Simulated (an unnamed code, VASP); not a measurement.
# The cost of calculations on Al4BiAs3

The system is a crystal of composition Al4BiAs3. A run at the HSE06 level (8 atoms, 4×4×4 k mesh) needed 73 s in the unnamed code, on one NVIDIA H100 GPU and 2 threads of an AMD EPYC 7R13 (Zen 3).

Cell: 8 atoms, space group I-42m, edges of 7.148 Å, angles of 131.7°, 131.7° and 70.7°, 24.92 Å³ per atom. Single points with forces, stress and bands on a path, computed with the unnamed code. Settings: no spin polarisation.

| Method | Basis | k mesh | Gap (eV) | Pressure (GPa) | Largest force (eV/Å) | Wall time | Hardware | Notes |
| --- | --- | --- | --- | --- | --- | --- | --- | --- |
| PBE | PAW, 420 eV | 6×6×6 | 0.90 | 1.7 | 0.039 | 20 s | 2 threads, AMD EPYC 7R13 (Zen 3) |  |
| r²SCAN | PAW, 500 eV | 6×6×6 | 1.25 | 0.0 | 0.005 | 20 s | 2 threads, AMD EPYC 7R13 (Zen 3) |  |
| HSE06 | PAW, 420 eV | 4×4×4 | 1.50 | 0.0 | 0.034 | 73 s | 1 × NVIDIA H100 + 2 threads, AMD EPYC 7R13 (Zen 3) | also fields on a grid |
| PBE0 | PAW, 420 eV | 4×4×4 | 2.13 | −0.2 | 0.038 | 1.8 min | 1 × NVIDIA H100 + 2 threads, AMD EPYC 7R13 (Zen 3) |  |

No ratio to PBE is drawn for r²SCAN, HSE06 or PBE0, since the runs differ in hardware or settings.

Starting cell: 8 atoms, space group I-42m, edges of 7.212 Å, angles of 131.7°, 131.7° and 70.7°, 25.60 Å³ per atom. Relaxation of cell and atoms, run with VASP 6.6.1. Settings: plane waves to 550 eV with PAW (Al, As, Bi_d); a 6×6×6 k mesh; no spin polarisation. r²SCAN result: relaxed volume 24.88 Å³/atom, gap 1.25 eV.

r²SCAN includes a first relaxation with PBE.

Each step of the r²SCAN (VASP) run was launched with `mpirun -np 1 vasp_std > vasp.out`.

Each time is the wall time of a single run on a shared host, where other jobs can slow it. Other jobs may have used the GPU too. The times of the unnamed code are those of a development build of December 2026. Gaps are read on the k mesh, which can miss the band edges. The results hold for the settings shown, and need not be converged.
